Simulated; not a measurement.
# Timings for CH6AlN: PBE, CCSD(T) and more

CH6AlN has 9 atoms, and is taken here as neutral and with spin multiplicity 1. A run at the CCSD(T)/def2-TZVPP level (188 basis functions) finished in 5.5 s, on 4 threads of an AMD EPYC 9R45 (Zen 5). Every run below took under ten seconds.

Neighbour distances include: Al–N 1.77 Å, C–N 1.45 Å, Al–H 1.58 Å, N–H 1.01 Å. The geometry need not be a minimum. Single points, computed with an electronic-structure code.

| Method | Basis | Energy (hartree) | Correlation energy (hartree) | HOMO–LUMO gap (eV) | Wall time | Hardware | Notes |
| --- | --- | --- | --- | --- | --- | --- | --- |
| LDA | def2-TZVPP (188 functions) | −337.03747 | – | – | 0.30 s | 4 threads, AMD EPYC 9R45 (Zen 5) |  |
| PBE-D4 | def2-TZVPP (188 functions) | −338.68717 | – | – | 0.45 s | 4 threads, AMD EPYC 9R45 (Zen 5) |  |
| B97M-V | def2-TZVPP (188 functions) | −338.89172 | – | – | 1.5 s | 4 threads, AMD EPYC 9R45 (Zen 5) |  |
| r²SCAN-D4 | def2-TZVPP (188 functions) | −338.86665 | – | – | 0.75 s | 4 threads, AMD EPYC 9R45 (Zen 5) |  |
| HF | STO-3G (25 functions) | −333.66295 | – | – | 0.10 s | 2 threads, Intel Xeon 6975P-C (Granite Rapids) |  |
| B3LYP-D4 | def2-TZVPP (188 functions) | −338.99435 | – | – | 0.55 s | 4 threads, AMD EPYC 9R45 (Zen 5) |  |
| PBE0-D4 | def2-TZVPP (188 functions) | −338.72314 | – | 6.21 | 0.55 s | 4 threads, AMD EPYC 9R45 (Zen 5) |  |
| ωB97M-V | def2-TZVPP (188 functions) | −338.88085 | – | – | 1.4 s | 4 threads, AMD EPYC 9R45 (Zen 5) |  |
| PBE-QIDH | def2-TZVPP (188 functions) | −338.61944 | – | – | 0.90 s | 4 threads, AMD EPYC 9R45 (Zen 5) | 7 frozen orbitals |
| MP2 | def2-QZVPP (364 functions) | −338.31060 | −0.51006 | – | 2.9 s | 4 threads, AMD EPYC 9R45 (Zen 5) | 7 frozen orbitals |
| RPA@PBE | def2-TZVPP (188 functions) | −338.58441 | −0.83157 | – | 1.0 s | 4 threads, AMD EPYC 9R45 (Zen 5) | 7 frozen orbitals |
| CCSD(T) | def2-TZVPP (188 functions) | −338.31954 | −0.53132 | – | 5.5 s | 4 threads, AMD EPYC 9R45 (Zen 5) | 7 frozen orbitals |

At the same numerical settings on the same kind of machine, ωB97M-V/def2-TZVPP took about as long as B97M-V/def2-TZVPP, RPA@PBE/def2-TZVPP about 0.67 times as long and CCSD(T)/def2-TZVPP about 3.7 times as long. A ratio under one can come from fewer iterations or a quieter host. No ratio to B97M-V/def2-TZVPP is drawn for the other higher levels, because of different settings or a very short run.

The CCSD(T)/def2-TZVPP run was launched with `dft run in.yaml --threads 4 --pin off --events-out ev --progress --plain --max-ram 9574MiB`.

Each time is the wall time of a single run on a shared host, where other jobs can slow it. The times of the program are those of a development build of December 2026. Unless noted, its times include a search for a lower state from other starts. The results hold for the settings shown, and need not be converged.
